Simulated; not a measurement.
# The cost of calculations on Sr3Te3

Sr3Te3 has 6 atoms, and is taken here as neutral and with spin multiplicity 3, which need not be its ground state. A run at the PBE0-D4/def2-TZVP level (249 basis functions) took 2.0 min, on 4 threads of an Arm Neoverse V1. Every run below took under five minutes.

Neighbour distances: Sr–Te 3.04 Å, Sr–Sr 4.69 Å. Single points, computed with an electronic-structure code. Settings: def2-TZVP (249 functions); unrestricted; no search from other starts; core potential. Hardware for each run: 4 threads of an Arm Neoverse V1.
- PBE-D4 (started from an earlier run): 35 s; energy −896.45888 hartree
- r²SCAN-D4 (started from an earlier run): 87 s; energy −896.83158 hartree
- PBE0-D4: 2.0 min; energy −896.48711 hartree

No ratio to PBE-D4 is drawn for r²SCAN-D4 or PBE0-D4, because of different settings or a start from an earlier run.

The PBE0-D4 run was launched with `dft run in.yaml --threads 4 --pin off --events-out ev --progress --plain --max-ram 4787MiB`.

Times are wall-clock times, each measured once on a host shared with other jobs, which makes it rough. The program was a development build of December 2026, and later builds may differ in speed. The results hold for the settings shown, and need not be converged.
